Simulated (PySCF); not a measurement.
# PrN3H9: results and run times by method

PrN3H9 has 13 atoms, and is taken here with a charge of +3 and with spin multiplicity 1. A run at the B3LYP level (120 basis functions) finished in 6.6 s in PySCF, on 2 threads of an Arm Neoverse V2, building on an earlier run.

Neighbour distances: Pr–N 2.51 Å, N–H 1.04 Å. Single points with forces, run with PySCF 2.14.0. Settings: Pr lcecp-1-SVP with ECP48, N def2-SVP, H def2-SVP (120 functions); density fitting; 2 f electrons in the core, outside the multiplicity; started from an earlier run.

| Method | Energy (hartree) | HOMO–LUMO gap (eV) | Wall time | Hardware |
| --- | --- | --- | --- | --- |
| PBE | −201.21684 | 5.55 | 9.2 s | 2 threads, Arm Neoverse V1 |
| r²SCAN | −201.33304 | 6.34 | 15 s | 2 threads, Arm Neoverse V1 |
| HF | −199.99419 | 14.86 | 3.0 s | 2 threads, Arm Neoverse V2 |
| B3LYP | −201.43302 | 7.30 | 6.6 s | 2 threads, Arm Neoverse V2 |
| TPSSh | −201.42756 | 6.79 | 15 s | 2 threads, Arm Neoverse V1 |
| ωB97X | −201.37763 | 12.68 | 12 s | 2 threads, Arm Neoverse V1 |

No ratio to PBE is drawn for the higher levels, because of different hardware or a start from an earlier run.

The B3LYP run was launched with `OMP_NUM_THREADS=2 python run.py`.

Times are wall-clock times, each measured once on a shared host, where other jobs can slow it. The results hold for the settings shown, and need not be converged.
